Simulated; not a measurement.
# B2NH2 at 6 levels of theory: results, times and hardware

B2NH2 (SMILES BB=[N-]) has 5 atoms, and is taken here with a charge of −1 and with spin multiplicity 1. A run at the CCSD(T)/def2-TZVPPD level (145 basis functions) needed 5.5 s, on 2 threads of an Arm Neoverse V2. Every run below took under ten seconds.

Neighbour distances: B–N 1.27 Å, B–B 1.62 Å, B–H 1.21 Å. Single points, run with an electronic-structure code. Settings: def2-TZVPPD (145 functions). Hardware for each run: 2 threads of an Arm Neoverse V2.
- PBE-D4: 1.1 s; energy −105.52541 hartree
- r²SCAN-D4: 2.2 s; energy −105.60262 hartree
- B3LYP-D4: 1.5 s; energy −105.69150 hartree
- PBE0-D4: 1.3 s; energy −105.52749 hartree, HOMO–LUMO gap 3.75 eV
- ωB97M-V: 4.5 s; energy −105.62250 hartree
- CCSD(T) (3 frozen orbitals): 5.5 s; energy −105.42553 hartree, correlation energy −0.45988 hartree

At the same numerical settings on the same kind of machine, r²SCAN-D4 took about 2.1 times as long as PBE-D4, ωB97M-V about 4.3 times and CCSD(T) about 5.2 times.

The CCSD(T) run was launched with `dft run in.yaml --threads 2 --pin off --events-out ev --progress --plain --max-ram 4352MiB`.

Times are wall-clock times, each measured once on a host shared with other jobs, which makes it rough. The times of the program are those of a development build of December 2026. Unless noted, its times include a search for a lower state from other starts. The results hold for the settings shown, and need not be converged.
